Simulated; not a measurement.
# What PBE and MP2 cost for SnNH2F

SnNH2F has 5 atoms, and is taken here with a charge of −1 and with spin multiplicity 2. A run at the MP2/def2-TZVPP level (140 basis functions) took 4.5 s, on 1 thread of an Arm Neoverse V2.

Neighbour distances: Sn–F 2.04 Å, Sn–N 2.16 Å, N–H 1.02 Å. Single points, run with an electronic-structure code. Settings: def2-TZVPP (140 functions); unrestricted; core potential. Each run used 1 thread of an Arm Neoverse V2.

| Method | Energy (hartree) | Correlation energy (hartree) | Wall time | Notes |
| --- | --- | --- | --- | --- |
| PBE | −370.09059 | – | 4.2 s |  |
| r²SCAN | −370.26109 | – | 9.9 s |  |
| HF | −368.53453 | – | 2.7 s |  |
| B3LYP | −370.33039 | – | 5.1 s |  |
| ωB97M-V | −370.15495 | – | 19 s |  |
| MP2 | −369.32098 | −0.78644 | 4.5 s | 6 frozen orbitals |

No ratio to PBE is drawn for the higher levels, because of searches for a lower state.

The MP2 run was launched with `dft run in.yaml --threads 1 --pin off --max-ram 3480MiB --events-out events.jsonl --progress --plain --runs-dir runs`.

Times are wall-clock times, each measured once on a host shared with other jobs, which makes it rough. The program was a development build of December 2026, and later builds may differ in speed. Unless noted, its times include a search for a lower state from other starts. The results hold for the settings shown, and need not be converged.
